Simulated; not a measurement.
# How long does PBE-QIDH take for C2H4OSi?

C2H4OSi has 8 atoms, and is taken here with a charge of −1 and with spin multiplicity 2. A run at the PBE-QIDH/cc-pVTZ-DK level (180 basis functions) took 19 s, on 2 threads of an Arm Neoverse V1. Every run below took under a minute.

Neighbour distances include: Si–O 1.75 Å, Si–C 2.09 Å, C–O 1.41 Å, C–C 1.29 Å. The geometry need not be a minimum. Single point, run with an electronic-structure code. Settings: STO-3G (28 functions); unrestricted. CCSD(T) (8 frozen orbitals) took 0.50 s on 2 threads of an Arm Neoverse V1. Result: energy −436.35487 hartree, correlation energy −0.22151 hartree.

Another geometry was used too. Neighbour distances include: Si–O 1.63 Å, Si–C 1.81 Å, C–O 1.44 Å, C–C 1.58 Å. The geometry need not be a minimum. Single point, run with an electronic-structure code. Settings: cc-pVTZ-DK (180 functions); unrestricted. PBE-QIDH (8 frozen orbitals) took 19 s on 2 threads of an Arm Neoverse V1. Result: energy −443.45110 hartree.

⟨S²⟩ of the unrestricted determinant reaches 0.99, against 0.75 for a pure spin state.

The PBE-QIDH/cc-pVTZ-DK run was launched with `dft run in.yaml --threads 2 --pin off --events-out ev --progress --plain --max-ram 4352MiB`.

Times are wall-clock times, each measured once on a host shared with other jobs, which makes it rough. The times of the program are those of a development build of December 2026. Unless noted, its times include a search for a lower state from other starts. The results hold for the settings shown, and need not be converged.
